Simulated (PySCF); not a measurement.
# Timings for C8H8P: revPBE and PBE0

C8H8P (SMILES C=C[P-]c1ccccc1) has 17 atoms, and is taken here with a charge of −1 and with spin multiplicity 1. A TDDFT calculation at the PBE0/def2-SVPD level (248 basis functions) finished in 61 s in PySCF, on 1 thread of an Arm Neoverse V1. Every run below took under five minutes.

Neighbour distances: C–P 1.78 Å, C–C 1.34 to 1.41 Å, C–H 1.08 to 1.09 Å. TDDFT calculations with polarisability, computed with PySCF 2.14.0 (with in-house routines). Settings: density fitting. Each run used 1 thread of an Arm Neoverse V1.

| Method | Basis | Lowest singlet excitation (eV) | HOMO–LUMO gap (eV) | Wall time | Notes |
| --- | --- | --- | --- | --- | --- |
| revPBE | def2-SVP (170 functions) | 2.42 | 2.15 | 37 s | 3 singlets and 2 triplets; Tamm–Dancoff |
| PBE0 | def2-SVPD (248 functions) | 2.65 | 3.54 | 61 s | 6 singlets and 2 triplets |

No ratio is drawn from the two times, since the runs differ in settings.

Times are wall-clock times, each measured once on a host shared with other jobs, which makes it rough. The results hold for the settings shown, and need not be converged.
